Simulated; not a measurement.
# Mo2CoB2: results and run times by method

The system is a crystal of composition Mo2CoB2. A relaxation of cell and atoms at the r²SCAN level (5 atoms, 7×7×7 k mesh) took 43 s, on 1 thread of an Intel Xeon 6975P-C (Granite Rapids). Every run below took under five minutes.

Starting cell: 5 atoms, space group Immm, edges of 3.185, 4.501 and 4.501 Å, angles of 76.3°, 110.7° and 69.3°, 10.27 Å³ per atom. Relaxation of cell and atoms, run with an electronic-structure code. Further output: fields on a grid. Settings: plane waves to 500 eV with PAW; a 7×7×7 k mesh; no spin polarisation. r²SCAN took 43 s on 1 thread of an Intel Xeon 6975P-C (Granite Rapids). Result: relaxed volume 10.14 Å³/atom, no gap.

Starting cell: 5 atoms, space group Immm, edges of 4.492 Å, angles of 138.9°, 119.3° and 76°, 10.15 Å³ per atom. Relaxation of cell and atoms, run with an electronic-structure code. Further output: fields on a grid. Settings: plane waves to 420 eV with PAW; a 14×14×14 k mesh; no spin polarisation. PBE took 2.4 min on 2 threads of an Arm Neoverse V1. Result: relaxed volume 10.28 Å³/atom, no gap.

The r²SCAN run was launched with `dft run input.yaml --threads 1 --pin off --max-ram 2560MiB --backend cpu --events-out ev --progress --plain --runs-dir out`.

Each time is the wall time of a single run on a shared host, where other jobs can slow it. The times of the program are those of a development build of December 2026. Results belong to these settings; their convergence is not shown here.
